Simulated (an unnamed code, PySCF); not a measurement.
# How long does CCSD(T) take for C2H5?

C2H5 has 7 atoms, and is taken here with a charge of +1 and with spin multiplicity 1. A run at the CCSD(T)/ma-def2-TZVP level (100 basis functions) took 14 s in PySCF, on 1 thread of an Arm Neoverse V2.

Neighbour distances: C–C 1.38 Å, C–H 1.10 to 1.32 Å. Single points, run with PySCF 2.14.0 (with in-house routines).

| Method | Basis | Energy (hartree) | Correlation energy (hartree) | HOMO–LUMO gap (eV) | Wall time | Hardware | Notes |
| --- | --- | --- | --- | --- | --- | --- | --- |
| OPBE | def2-TZVP (92 functions) | −78.85875 | – | 6.58 | 2.9 s | 1 thread, Arm Neoverse N1 | density fitting |
| PBE-D3(BJ) | def2-TZVP (92 functions) | −78.77106 | – | 6.52 | 3.2 s | 1 thread, Arm Neoverse N1 | density fitting |
| r²SCAN-D3(BJ) | def2-TZVP (92 functions) | −78.83121 | – | 7.20 | 5.8 s | 1 thread, Arm Neoverse N1 | density fitting |
| HF | def2-TZVP (92 functions) | −78.34316 | – | 17.74 | 0.40 s | 1 thread, Arm Neoverse N1 | density fitting |
| B3LYP-D3(BJ) | def2-TZVP (92 functions) | −78.89600 | – | 8.88 | 1.6 s | 1 thread, Arm Neoverse N1 | density fitting |
| HSE06 | def2-TZVP (92 functions) | −78.79031 | – | 8.53 | 3.4 s | 1 thread, Arm Neoverse N1 | density fitting |
| PBE0-D3(BJ) | def2-TZVP (92 functions) | −78.78567 | – | 9.32 | 1.4 s | 1 thread, Arm Neoverse N1 | density fitting |
| MP2 | ma-def2-TZVP (100 functions) | −78.65317 | −0.30994 | – | 1.2 s | 1 thread, Arm Neoverse V2 | 2 frozen orbitals |
| CCSD(T) | ma-def2-TZVP (100 functions) | −78.69594 | −0.35271 | – | 14 s | 1 thread, Arm Neoverse V2 | 2 frozen orbitals |

On like hardware and at like settings, HSE06/def2-TZVP took about 1.1 times as long as PBE-D3(BJ)/def2-TZVP. No ratio to PBE-D3(BJ)/def2-TZVP is drawn for the other higher levels, because of different hardware or settings or a very short run. MP2/ma-def2-TZVP gives 88 % of the correlation energy of CCSD(T)/ma-def2-TZVP.

Another geometry was used too. Neighbour distances: C–C 1.37 Å, C–H 1.09 to 1.31 Å. Single points, run with the unnamed code. Settings: def2-TZVPP. Each one ran with 4 threads of an Arm Neoverse V2.

| Method | Energy (hartree) | Correlation energy (hartree) | Notes |
| --- | --- | --- | --- |
| PBE-D4 | −78.77142 | – |  |
| r²SCAN-D4 | −78.83319 | – |  |
| B3LYP-D4 | −78.89633 | – |  |
| B2PLYP | −78.80855 | – | 2 frozen orbitals |
| CCSD(T) | −78.70822 | −0.36220 | 2 frozen orbitals |

No ratio to PBE-D4 is drawn for the higher levels, because of a very short run.

The CCSD(T)/def2-TZVPP run was launched with `dft run input.yaml --threads 4 --pin off --max-ram 10240MiB --backend cpu --events-out ev --progress --plain --runs-dir out`.

Each time is the wall time of a single run on a shared host, where other jobs can slow it. The unnamed code was a development build of December 2026. The results hold for the settings shown, and need not be converged.
